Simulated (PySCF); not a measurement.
# Timings for C4H5ClOSi: LDA, B97-2 and more

C4H5ClOSi (SMILES O=C=C(Cl)C=C[SiH3]) has 12 atoms, and is taken here as neutral and with spin multiplicity 1. An NMR calculation at the B97-2/pcSseg-1 level (158 basis functions) took 11 s in PySCF, on 1 thread of an Intel Xeon 6975P-C (Granite Rapids). Every run below took under a minute.

Neighbour distances include: C–Cl 1.74 Å, Si–C 1.86 Å, C–O 1.16 Å, C–C 1.33 to 1.45 Å. NMR calculations, computed with PySCF 2.14.0 (with in-house routines). Settings: pcSseg-1 (158 functions); density fitting. Hardware for each run: 1 thread of an Intel Xeon 6975P-C (Granite Rapids).

| Method | Mean C shielding (ppm) | Mean H shielding (ppm) | HOMO–LUMO gap (eV) | Wall time |
| --- | --- | --- | --- | --- |
| LDA | 37.2 | 25.57 | 2.06 | 12 s |
| KT3 | 54.1 | 26.43 | 2.25 | 16 s |
| B97-2 | 48.9 | 26.37 | 4.02 | 11 s |
| CAM-B3LYP | 42.9 | 26.32 | 6.78 | 15 s |
| ωB97X-D | 47.4 | 26.32 | 7.91 | 14 s |

With matching settings and hardware, ωB97X-D took about 1.2 times as long as LDA.

Each time is the wall time of a single run on a host shared with other jobs, which makes it rough. The results hold for the settings shown, and need not be converged.
